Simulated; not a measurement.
# What PBE and RPA@PBE cost for C4H14NiSe2

C4H14NiSe2 has 21 atoms, and is taken here as neutral and with spin multiplicity 1. A run at the RPA@PBE/def2-SVP level (221 basis functions) finished in 8.5 s, on 4 threads of an Intel Xeon at 2.6 GHz, building on an earlier run. Every run below took under a minute.

Neighbour distances: Ni–Se 2.25 Å, C–Se 1.94 to 1.95 Å, Ni–H 1.46 Å, C–H 1.10 Å. Single points, run with an electronic-structure code. Settings: no search from other starts. Each run used 4 threads of an Intel Xeon at 2.6 GHz.

| Method | Basis | Energy (hartree) | Correlation energy (hartree) | HOMO–LUMO gap (eV) | Wall time | Notes |
| --- | --- | --- | --- | --- | --- | --- |
| PBE-D4 | def2-SVP (221 functions) | −6470.19625 | – | 2.50 | 3.3 s | started from an earlier run |
| r²SCAN-D4 | def2-TZVP (349 functions) | −6472.23134 | – | 2.88 | 11 s | started from an earlier run |
| HF | STO-3G (88 functions) | −6394.72807 | – | 8.83 | 1.9 s |  |
| PBE0-D4 | def2-SVP (221 functions) | −6470.35365 | – | 5.12 | 6.0 s | started from an earlier run |
| B2PLYP | def2-TZVP (349 functions) | −6471.21455 | – | – | 20 s | 27 frozen orbitals; started from an earlier run |
| MP2 | def2-SVP (221 functions) | −6466.66456 | −1.60116 | – | 8.5 s | 27 frozen orbitals; started from an earlier run |
| RPA@PBE | def2-SVP (221 functions) | −6467.39292 | −2.47615 | – | 8.5 s | 27 frozen orbitals; started from an earlier run |

No ratio to PBE-D4/def2-SVP is drawn for the higher levels, because of different settings or a start from an earlier run.

The RPA@PBE/def2-SVP run was launched with `dft run in.yaml --threads 4 --pin off --events-out ev --progress --plain --max-ram 4787MiB`.

Each time is the wall time of a single run on a shared host, where other jobs can slow it. The program was a development build of December 2026, and later builds may differ in speed. Results belong to these settings; their convergence is not shown here.
